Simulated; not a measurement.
# KSiH4 at 2 levels of theory: results, times and hardware

KSiH4 has 6 atoms, and is taken here with a charge of +1 and with spin multiplicity 1. A run at the PBE0-D4/def2-TZVPD level (115 basis functions) finished in 6.3 s, on 1 thread of an Arm Neoverse N1. Every run below took under ten seconds.

Neighbour distances: K–Si 3.84 Å, K–H 2.51 Å, Si–H 1.48 to 1.51 Å. Single point with forces, run with an electronic-structure code. Settings: def2-TZVPD (115 functions). PBE0-D4 took 6.3 s on 1 thread of an Arm Neoverse N1. Result: energy −891.34368 hartree.

Another geometry was used too. Neighbour distances: K–Si 3.78 Å, K–H 2.38 Å, Si–H 1.47 to 1.50 Å. Single point with forces, computed with an electronic-structure code. Settings: def2-TZVPD (115 functions). HF took 2.3 s on 1 thread of an Arm Neoverse N1. Result: energy −890.26793 hartree.

The PBE0-D4 run was launched with `dft run input.yaml --threads 1 --pin off --max-ram 2560MiB --backend cpu --events-out ev --progress --plain --runs-dir out`.

Times are wall-clock times, each measured once on a shared host, where other jobs can slow it. The times of the program are those of a development build of December 2026. Unless noted, its times include a search for a lower state from other starts. Results belong to these settings; their convergence is not shown here.
